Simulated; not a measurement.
# AlSn2H4O: results and run times by method

AlSn2H4O has 8 atoms, and is taken here with a charge of +1 and with spin multiplicity 1. A run at the r²SCAN-D4/def2-SVP level (104 basis functions) finished in 3.0 s, on 2 threads of an Arm Neoverse V1. Every run below took under ten seconds.

Neighbour distances: Al–Sn 2.87 Å, Sn–O 2.01 Å, Al–O 1.78 Å, Al–H 1.52 to 1.76 Å. No bond of normal length joins AlSn2H3O and H, which come within 2.41 Å. Single points, computed with an electronic-structure code. Hardware for each run: 2 threads of an Arm Neoverse V1.
- r²SCAN-D4 (def2-SVP, 104 functions; no search from other starts; core potential): 3.0 s; energy −748.37563 hartree
- HF (STO-3G, 72 functions): 1.6 s; energy −12241.47023 hartree

No ratio is drawn from the two times, since the runs differ in settings.

The r²SCAN-D4/def2-SVP run was launched with `dft run input.yaml --threads 2 --pin off --max-ram 4350MiB --events-out events.jsonl --progress --plain --runs-dir runs`.

Each time is the wall time of a single run on a shared host, where other jobs can slow it. The program was a development build of December 2026, and later builds may differ in speed. Unless noted, its times include a search for a lower state from other starts. The results hold for the settings shown, and need not be converged.
